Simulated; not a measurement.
# C6H18SiSn: results and run times by method

C6H18SiSn has 26 atoms, and is taken here as neutral and with spin multiplicity 1. A run at the RPA@PBE/def2-SVP level (218 basis functions) took 10 s, on 4 threads of an Arm Neoverse V2, building on an earlier run. Every run below took under a minute.

Neighbour distances include: Sn–Si 2.60 Å, Sn–C 2.19 to 2.20 Å, C–C 1.53 Å, Si–H 1.51 Å. Single points, computed with an electronic-structure code. Settings: no search from other starts. Hardware for each run: 4 threads of an Arm Neoverse V2.
- PBE-D4 (def2-SVP, 218 functions; core potential; started from an earlier run): 3.2 s; energy −742.49397 hartree, HOMO–LUMO gap 5.76 eV
- r²SCAN-D4 (def2-TZVP, 381 functions; core potential; started from an earlier run): 13 s; energy −743.25412 hartree, HOMO–LUMO gap 6.01 eV
- HF (STO-3G, 84 functions): 0.75 s; energy −6483.89229 hartree, HOMO–LUMO gap 17.57 eV
- PBE0-D4 (def2-SVP, 218 functions; core potential; started from an earlier run): 5.5 s; energy −742.59134 hartree, HOMO–LUMO gap 7.62 eV
- MP2 (def2-SVP, 218 functions; 15 frozen orbitals; core potential; started from an earlier run): 4.9 s; energy −740.78258 hartree, correlation energy −1.10004 hartree
- RPA@PBE (def2-SVP, 218 functions; 15 frozen orbitals; core potential; started from an earlier run): 10 s; energy −741.52094 hartree, correlation energy −1.90802 hartree

No ratio to PBE-D4/def2-SVP is drawn for the higher levels, because of different settings or a start from an earlier run.

The RPA@PBE/def2-SVP run was launched with `dft run in.yaml --threads 4 --pin off --events-out ev --progress --plain --max-ram 6963MiB`.

Times are wall-clock times, each measured once on a shared host, where other jobs can slow it. The program was a development build of December 2026, and later builds may differ in speed. Results belong to these settings; their convergence is not shown here.
